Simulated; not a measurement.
# The cost of calculations on SnH3O

SnH3O (SMILES [OH2+][SnH]) has 5 atoms, and is taken here with a charge of +1 and with spin multiplicity 3, which need not be its ground state. A run at the PBE0/def2-TZVPD level (123 basis functions) finished in 9.9 s, on 1 thread of an Intel Xeon at 2.5 GHz (Skylake/Cascade Lake).

Neighbour distances: Sn–O 2.26 Å, Sn–H 1.77 Å, O–H 0.97 Å. Single point, run with an electronic-structure code. Settings: def2-TZVPD (123 functions); unrestricted; core potential. PBE0 took 9.9 s on 1 thread of an Intel Xeon at 2.5 GHz (Skylake/Cascade Lake). Result: energy −290.94145 hartree.

Another geometry was used too. Neighbour distances: Sn–O 2.36 Å, Sn–H 1.89 Å, O–H 0.97 Å. Single point, computed with an electronic-structure code. Settings: def2-SVP (55 functions); unrestricted; no search from other starts; core potential. r²SCAN-D4 took 3.6 s on 1 thread of an Intel Xeon at 2.5 GHz (Skylake/Cascade Lake). Result: energy −290.95610 hartree.

The PBE0/def2-TZVPD run was launched with `dft run input.yaml --threads 1 --pin off --max-ram 2610MiB --events-out events.jsonl --progress --plain --runs-dir runs`.

Each time is the wall time of a single run on a host shared with other jobs, which makes it rough. The program was a development build of December 2026, and later builds may differ in speed. Unless noted, its times include a search for a lower state from other starts. Results belong to these settings; their convergence is not shown here.
